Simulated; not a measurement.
Ir20: results and run times by method

Ir20 has 20 atoms, and is taken here as neutral and with spin multiplicity 1. A run at the MP2/def2-SVP level (640 basis functions) took 5.0 min, on one NVIDIA H100 GPU and 4 threads of an AMD EPYC 7R13 (Zen 3), building on an earlier run. Every run below took under ten minutes.

Neighbour distances: Ir–Ir 2.35 to 3.39 Å. Single points, run with an electronic-structure code. Settings: no search from other starts; core potential; started from an earlier run. Hardware for each run: one NVIDIA H100 GPU and 4 threads of an AMD EPYC 7R13 (Zen 3).

Method     Basis                      Energy (hartree)  Correlation energy (hartree)  HOMO–LUMO gap (eV)  Dipole (D)  Wall time  Notes
PBE-D4     def2-TZVP (800 functions)  −2089.12448       –                             0.12                1.35        15 s       density fitting; also forces
r²SCAN-D4  def2-TZVP (800 functions)  −2088.84490       –                             0.16                –           17 s       density fitting
PBE0-D4    def2-TZVP (800 functions)  −2087.37813       –                             0.97                –           39 s       density fitting
PBE-QIDH   def2-TZVP (800 functions)  −2084.31744       –                             –                   –           51 s       no frozen orbitals; density fitting
MP2        def2-SVP (640 functions)   −2078.21181       −10.28337                     –                   –           5.0 min    no frozen orbitals

No ratio to PBE-D4/def2-TZVP is drawn for the higher levels, since the runs differ in settings.

The MP2/def2-SVP run was launched with:
    dft run in.yaml --threads 4 --pin off --events-out ev --progress --plain --max-ram 66560MiB --backend cuda --devices 0, --max-vram 37GiB

Each time is the wall time of a single run on a host shared with other jobs, which makes it rough. Other jobs may have used the GPU too. The times of the program are those of a development build of December 2026. The results hold for the settings shown, and need not be converged.
